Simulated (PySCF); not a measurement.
# What OLYP and PBE0 cost for C5H12BN

C5H12BN (SMILES C=CC(BN)CC) has 19 atoms, and is taken here as neutral and with spin multiplicity 1. An NMR calculation at the PBE0/pcSseg-1 level (179 basis functions) took 41 s in PySCF, on 1 thread of an Arm Neoverse N1.

Neighbour distances include: C–C 1.34 to 1.54 Å, B–N 1.39 Å, B–C 1.59 Å, N–H 1.01 Å. NMR calculations, run with PySCF 2.14.0 (with in-house routines). Settings: pcSseg-1 (179 functions); density fitting. Hardware for each run: 1 thread of an Arm Neoverse N1.
- OLYP: 59 s; mean C shielding 111.4 ppm, mean H shielding 28.30 ppm, HOMO–LUMO gap 4.95 eV
- PBE0: 41 s; mean C shielding 113.0 ppm, mean H shielding 28.26 ppm, HOMO–LUMO gap 6.99 eV

With matching settings and hardware, PBE0 took about 0.68 times as long as OLYP. A ratio under one can come from fewer iterations or a quieter host.

Times are wall-clock times, each measured once on a host shared with other jobs, which makes it rough. Results belong to these settings; their convergence is not shown here.
